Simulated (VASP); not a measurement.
# NaBSi2H2O7 at 2 levels of theory: results, times and hardware

The system is a periodic cell of composition NaBSi2H2O7. A run at the r²SCAN level (26 atoms, 4×3×3 k mesh) took 2.7 min in VASP, on one NVIDIA H100 GPU and 1 MPI rank on an AMD EPYC 7R13 (Zen 3). Every run below took under ten minutes.

Cell: 26 atoms, space group P2_1, edges of 4.905, 7.066 and 7.981 Å, angles of 90°, 94° and 90°, 10.61 Å³ per atom. Single points with forces, stress and field gradients, computed with VASP 6.6.1. Settings: a 4×3×3 k mesh; no spin polarisation.
- PBE (plane waves to 520 eV with PAW (B, H, Na_pv, O, Si)): 5.9 min with 1 MPI rank on an AMD EPYC 7R13 (Zen 3); gap 5.00 eV, pressure 1.7 GPa, largest force 0.105 eV/Å
- r²SCAN (plane waves to 580 eV with PAW (B, H, Na_pv, O, Si)): 2.7 min on one NVIDIA H100 GPU and 1 MPI rank on an AMD EPYC 7R13 (Zen 3); gap 5.63 eV, pressure −3.2 GPa, largest force 0.369 eV/Å

No cost ratio is given, since the runs differ in hardware and settings. The time of r²SCAN includes a first step with PBE, which took 47 s. A busy host probably lengthened the run of PBE.

Each step of the r²SCAN run was launched with `mpirun -np 1 vasp_std > vasp.out`.

Times are wall-clock times, each measured once on a shared host, where other jobs can slow it. Other jobs may have used the GPU too. Gaps are read on the k mesh, which can miss the band edges. Results belong to these settings; their convergence is not shown here.
